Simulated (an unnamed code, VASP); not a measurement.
# What PBE and r²SCAN cost for MgZn2P2O8

The system is a periodic cell of composition MgZn2P2O8. A run at the r²SCAN level (26 atoms, 5×3×3 k mesh) needed 2.6 min in the unnamed code, on 1 thread of an Arm Neoverse V1.

Cell: 26 atoms, space group P2_1/c, edges of 5.134, 8.407 and 8.839 Å, angles of 90°, 120.1° and 90°, 12.70 Å³ per atom. Single points with forces, stress, populations and field gradients, computed with the unnamed code. Settings: a 5×3×3 k mesh; no spin polarisation. Each one ran with 1 thread of an Arm Neoverse V1.
- LDA (plane waves to 420 eV with PAW): 85 s; gap 3.79 eV, pressure −8.6 GPa, largest force 0.526 eV/Å
- PBE (plane waves to 420 eV with PAW; also fields on a grid): 89 s; gap 3.97 eV, pressure 0.2 GPa, largest force 0.274 eV/Å
- r²SCAN (plane waves to 500 eV with PAW): 2.6 min; gap 4.55 eV, pressure −5.3 GPa, largest force 0.607 eV/Å

No ratio to PBE is drawn for r²SCAN, since the runs differ in settings.

The cell is the same as above. Single point with forces, stress and field gradients, computed with VASP 6.6.1. Settings: plane waves to 580 eV with PAW (Mg, O, P, Zn); a 5×3×3 k mesh; no spin polarisation. Result: gap 4.54 eV, pressure −6.0 GPa, largest force 0.685 eV/Å.

The forces show that the atoms are well away from equilibrium.

The r²SCAN (unnamed code) run was launched with `dft run input.yaml --threads 1 --pin off --max-ram 2560MiB --backend cpu --events-out ev --progress --plain --runs-dir out`.

Each time is the wall time of a single run on a host shared with other jobs, which makes it rough. The times of the unnamed code are those of a development build of December 2026. Gaps are read on the k mesh, which can miss the band edges. Results belong to these settings; their convergence is not shown here.
